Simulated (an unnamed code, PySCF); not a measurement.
# C4H4NO: results and run times by method

C4H4NO (SMILES N#CCC=C[O-]) has 10 atoms, and is taken here with a charge of −1 and with spin multiplicity 1. A run at the CCSD(T)/def2-SVPD level (155 basis functions) needed 27 s in the unnamed code, on 4 threads of an Arm Neoverse V2.

Neighbour distances: C–O 1.27 Å, C–N 1.16 Å, C–C 1.39 to 1.51 Å, C–H 1.09 to 1.13 Å. Single points, run with the unnamed code. Each run used 4 threads of an Arm Neoverse V2.

| Method | Basis | Energy (hartree) | Correlation energy (hartree) | Wall time | Notes |
| --- | --- | --- | --- | --- | --- |
| MP2 | def2-TZVPPD (293 functions) | −284.28796 | −1.08122 | 4.8 s | 6 frozen orbitals |
| CCSD(T) | def2-SVPD (155 functions) | −283.87664 | −0.98463 | 27 s | 6 frozen orbitals |

No cost ratio is given, since the runs differ in settings.

Another geometry was used too. Neighbour distances: C–O 1.26 Å, C–N 1.15 Å, C–C 1.36 to 1.51 Å, C–H 1.08 to 1.13 Å. TDDFT calculation with polarisability and fields on a grid, computed with PySCF 2.14.0 (with in-house routines). Settings: def2-SVPD (155 functions); density fitting; PBE0 (6 singlets and 2 triplets). Result: lowest singlet excitation 3.89 eV, HOMO–LUMO gap 4.97 eV.

Neighbour distances: C–O 1.26 Å, C–N 1.15 Å, C–C 1.36 to 1.51 Å, C–H 1.08 to 1.13 Å. Single point, run with the unnamed code. Settings: def2-SVPD (155 functions); no search from other starts. r²SCAN-D4 took 1.4 s on 4 threads of an Arm Neoverse V2. Result: energy −284.45279 hartree.

The CCSD(T)/def2-SVPD run was launched with `dft run input.yaml --threads 4 --pin off --max-ram 7830MiB --events-out events.jsonl --progress --plain --runs-dir runs`.

Times are wall-clock times, each measured once on a shared host, where other jobs can slow it. The times of the unnamed code are those of a development build of December 2026. Unless noted, its times include a search for a lower state from other starts. The results hold for the settings shown, and need not be converged.
